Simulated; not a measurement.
# What HF and r²SCAN cost for MgGeSiH4

MgGeSiH4 has 7 atoms, and is taken here as neutral and with spin multiplicity 1. A run at the r²SCAN-D4/def2-SVP level (88 basis functions) needed 2.6 s, on 1 thread of an Arm Neoverse V2.

Neighbour distances: Mg–Si 2.42 Å, Si–H 1.53 Å. No bond of normal length joins its 5 pieces, which come within 1.92 Å. Single points, run with an electronic-structure code. Hardware for each run: 1 thread of an Arm Neoverse V2.

| Method | Basis | Energy (hartree) | Wall time | Notes |
| --- | --- | --- | --- | --- |
| r²SCAN-D4 | def2-SVP (88 functions) | −2568.35541 | 2.6 s | no search from other starts |
| HF | STO-3G (40 functions) | −2536.48636 | 0.20 s |  |

No ratio is drawn from the two times, since the runs differ in settings.

The r²SCAN-D4/def2-SVP run was launched with `dft run input.yaml --threads 1 --pin off --max-ram 2610MiB --events-out events.jsonl --progress --plain --runs-dir runs`.

Each time is the wall time of a single run on a host shared with other jobs, which makes it rough. The program was a development build of December 2026, and later builds may differ in speed. Unless noted, its times include a search for a lower state from other starts. Results belong to these settings; their convergence is not shown here.
